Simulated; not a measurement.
# Timings for C2H6O2Si: BLYP, CCSD(T) and more

C2H6O2Si (SMILES COC1O[SiH2]1) has 11 atoms, and is taken here as neutral and with spin multiplicity 1. A run at the CCSD(T)/def2-TZVPP level (250 basis functions) finished in 1.9 min, on 4 threads of an Arm Neoverse V2. Every run below took under five minutes.

Neighbour distances include: Si–O 1.67 Å, Si–C 1.81 Å, C–O 1.37 to 1.47 Å, Si–H 1.48 Å. Single points, computed with an electronic-structure code. Each one ran with 4 threads of an Arm Neoverse V2.

| Method | Basis | Energy (hartree) | Correlation energy (hartree) | HOMO–LUMO gap (eV) | Dipole (D) | Wall time | Notes |
| --- | --- | --- | --- | --- | --- | --- | --- |
| BLYP-D4 | def2-TZVPP (250 functions) | −519.78151 | – | 4.71 | – | 1.6 s |  |
| revPBE-D4 | def2-TZVPP (250 functions) | −519.72254 | – | 4.76 | – | 1.7 s |  |
| B97M-V | def2-TZVPP (250 functions) | −519.71084 | – | 5.21 | – | 7.0 s |  |
| r²SCAN-D4 | def2-TZVPP (250 functions) | −519.68429 | – | 5.26 | 0.76 | 4.0 s | also forces |
| HSE06-D4 | def2-TZVPP (250 functions) | −519.43830 | – | 6.08 | – | 2.4 s |  |
| LC-ωPBE | def2-TZVPP (250 functions) | −519.59981 | – | 11.71 | – | 2.0 s |  |
| PBE0-D4 | def2-TZVPP (250 functions) | −519.45661 | – | 6.86 | – | 2.2 s |  |
| PBE-QIDH | def2-TZVPP (250 functions) | −519.33151 | – | – | – | 4.1 s | 9 frozen orbitals |
| MP2 | def2-QZVPP (478 functions) | −518.96993 | −0.99941 | – | – | 16 s | 9 frozen orbitals |
| RPA@PBE | def2-TZVPP (250 functions) | −519.39152 | −1.50830 | – | – | 5.5 s | 9 frozen orbitals |
| CCSD(T) | def2-TZVPP (250 functions) | −518.95348 | −1.00320 | – | – | 1.9 min | 9 frozen orbitals |

With matching settings and hardware, PBE-QIDH/def2-TZVPP took about 2.6 times as long as BLYP-D4/def2-TZVPP, RPA@PBE/def2-TZVPP about 3.4 times and CCSD(T)/def2-TZVPP about 71 times. No ratio to BLYP-D4/def2-TZVPP is drawn for r²SCAN-D4/def2-TZVPP or MP2/def2-QZVPP, since the runs differ in settings.

The CCSD(T)/def2-TZVPP run was launched with `dft run in.yaml --threads 4 --pin off --events-out ev --progress --plain --max-ram 10444MiB`.

Times are wall-clock times, each measured once on a host shared with other jobs, which makes it rough. The program was a development build of December 2026, and later builds may differ in speed. Unless noted, its times include a search for a lower state from other starts. The results hold for the settings shown, and need not be converged.
